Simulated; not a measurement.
# Al48P47: results and run times by method

The system is a supercell of composition Al48P47 with a charge of +3 per cell. A run at the HSE06 level (95 atoms, 1×1×1 shifted k mesh) took 25 s, on one NVIDIA GB200 GPU and 8 threads of an Arm Neoverse V2. Every run below took under a minute.

Cell: 95 atoms, edges of 11.585, 13.377 and 12.676 Å, angles of 90°, 20.68 Å³ per atom. Single point with forces, populations and analysis of states, run with an electronic-structure code. Settings: plane waves to 420 eV with PAW; a 1×1×1 shifted k mesh; no spin polarisation; symmetry off. HSE06 took 25 s on one NVIDIA GB200 GPU and 8 threads of an Arm Neoverse V2. Result: gap 2.00 eV, largest force 0.142 eV/Å.

Starting cell: 95 atoms, edges of 11.585, 13.377 and 12.676 Å, angles of 90°, 20.68 Å³ per atom. Its atoms' positions may differ from those above. Relaxation of the atoms, computed with an electronic-structure code. Further output: populations. Settings: plane waves to 420 eV with PAW; a 1×1×1 shifted k mesh; no spin polarisation; symmetry off. PBEsol took 4.0 s on one NVIDIA GB200 GPU and 8 threads of an Arm Neoverse V2. Result: gap 0.16 eV.

The HSE06 run was launched with `dft run in.yaml --threads 8 --pin off --max-ram 118750MiB --runs-dir r --events-out ev --progress --plain --backend cuda --devices 0, --max-vram 170GiB`.

Each time is the wall time of a single run on a shared host, where other jobs can slow it. Other jobs may have used the GPU too. The times of the program are those of a development build of December 2026. Gaps lie between the cell's highest filled and lowest empty level on the k mesh. Results belong to these settings; their convergence is not shown here.
